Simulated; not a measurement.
BSiHCl at 6 levels of theory: results, times and hardware

BSiHCl has 4 atoms, and is taken here with a charge of −1 and with spin multiplicity 1. A run at the CCSD(T)/def2-TZVPPD level (153 basis functions) took 10 s, on 2 threads of an Arm Neoverse V1. Every run below took under a minute.

Neighbour distances: B–Cl 1.79 Å, B–Si 1.80 Å, Si–H 1.72 Å, B–H 1.33 Å. Single points, run with an electronic-structure code. Settings: def2-TZVPPD (153 functions). Each run used 2 threads of an Arm Neoverse V1.

Method     Energy (hartree)  Correlation energy (hartree)  HOMO–LUMO gap (eV)  Wall time  Notes
PBE-D4     −774.80869        –                             –                   1.6 s
r²SCAN-D4  −775.10333        –                             –                   3.7 s
B3LYP-D4   −775.22109        –                             –                   2.6 s
PBE0-D4    −774.87111        –                             3.38                2.2 s
ωB97M-V    −775.12104        –                             –                   7.5 s
CCSD(T)    −774.17255        −0.48041                      –                   10 s       11 frozen orbitals

With matching settings and hardware, r²SCAN-D4 took about 2.3 times as long as PBE-D4, ωB97M-V about 4.7 times and CCSD(T) about 6.3 times.

The CCSD(T) run was launched with:
    dft run in.yaml --threads 2 --pin off --events-out ev --progress --plain --max-ram 4352MiB

Times are wall-clock times, each measured once on a host shared with other jobs, which makes it rough. The times of the program are those of a development build of December 2026. Unless noted, its times include a search for a lower state from other starts. Results belong to these settings; their convergence is not shown here.
